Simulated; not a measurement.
The cost of calculations on BGeNH

BGeNH has 4 atoms, and is taken here with a charge of +1 and with spin multiplicity 1. A run at the RPA@PBE/cc-pVDZ level (60 basis functions) took 16 s, on 1 thread of an Arm Neoverse V2. Every run below took under five minutes.

Neighbour distances: Ge–N 1.70 Å, B–Ge 1.93 Å, B–H 1.19 Å. Single points, run with an electronic-structure code. Settings: cc-pVDZ (60 functions). Hardware for each run: 1 thread of an Arm Neoverse V2.

Method    Energy (hartree)  Correlation energy (hartree)  Wall time  Notes
PBE       −2156.24152       –                             12 s       unrestricted
B97M-V    −2156.26388       –                             62 s       unrestricted
r²SCAN    −2156.59625       –                             21 s       unrestricted
HF        −2154.60038       –                             8.5 s      unrestricted
B3LYP     −2156.69734       –                             13 s       unrestricted
PBE0      −2156.28535       –                             14 s       unrestricted
ωB97M-V   −2156.49639       –                             52 s       unrestricted
PBE-QIDH  −2155.85218       –                             20 s       16 frozen orbitals; unrestricted
MP2       −2171.96273       −0.30516                      4.0 s      11 frozen orbitals; scalar-relativistic; also forces
RPA@PBE   −2155.02101       −0.53096                      16 s       16 frozen orbitals; unrestricted

No ratio to PBE is drawn for the higher levels, because of different settings or searches for a lower state. ⟨S²⟩ of the unrestricted determinant reaches 1.78, against 0.00 for a pure spin state.

The RPA@PBE run was launched with:
    dft run in.yaml --threads 1 --pin off --events-out ev --progress --plain --max-ram 2393MiB

Each time is the wall time of a single run on a shared host, where other jobs can slow it. The program was a development build of December 2026, and later builds may differ in speed. Unless noted, its times include a search for a lower state from other starts. The results hold for the settings shown, and need not be converged.
